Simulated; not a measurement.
The cost of calculations on Na4Li4

Na4Li4 has 8 atoms, and is taken here with a charge of +1 and with spin multiplicity 2. A run at the CCSD(T)/def2-SVP level (96 basis functions) took 21 s, on 4 threads of an Intel Xeon 6975P-C (Granite Rapids), building on an earlier run. Every run below took under a minute.

Neighbour distances: Na–Na 3.74 to 4.11 Å, Na–Li 3.14 to 3.53 Å, Li–Li 2.76 to 3.14 Å. Single points, run with an electronic-structure code. Settings: unrestricted; no search from other starts; started from an earlier run. Hardware for each run: 4 threads of an Intel Xeon 6975P-C (Granite Rapids).

Method    Basis                      Energy (hartree)  Correlation energy (hartree)  Wall time  Notes
LDA       def2-TZVP (184 functions)  −675.20381        –                             1.1 s
PBE       def2-TZVP (184 functions)  −678.58354        –                             2.7 s      also forces
r²SCAN    def2-TZVP (184 functions)  −678.98258        –                             6.5 s
HF        def2-TZVP (184 functions)  −677.09979        –                             4.6 s
PBE0      def2-TZVP (184 functions)  −678.65579        –                             4.3 s
PBE-QIDH  def2-TZVP (184 functions)  −678.50949        –                             6.5 s      4 frozen orbitals
MP2       def2-TZVP (184 functions)  −677.95427        −0.85443                      3.0 s      4 frozen orbitals
CCSD(T)   def2-SVP (96 functions)    −676.96919        −0.12942                      21 s       4 frozen orbitals

No ratio to PBE/def2-TZVP is drawn for the higher levels, since the runs differ in settings. ⟨S²⟩ of the unrestricted determinant reaches 1.35, against 0.75 for a pure spin state.

The CCSD(T)/def2-SVP run was launched with:
    dft run in.yaml --threads 4 --pin off --events-out ev --progress --plain --max-ram 4787MiB

Each time is the wall time of a single run on a shared host, where other jobs can slow it. The program was a development build of December 2026, and later builds may differ in speed. Results belong to these settings; their convergence is not shown here.
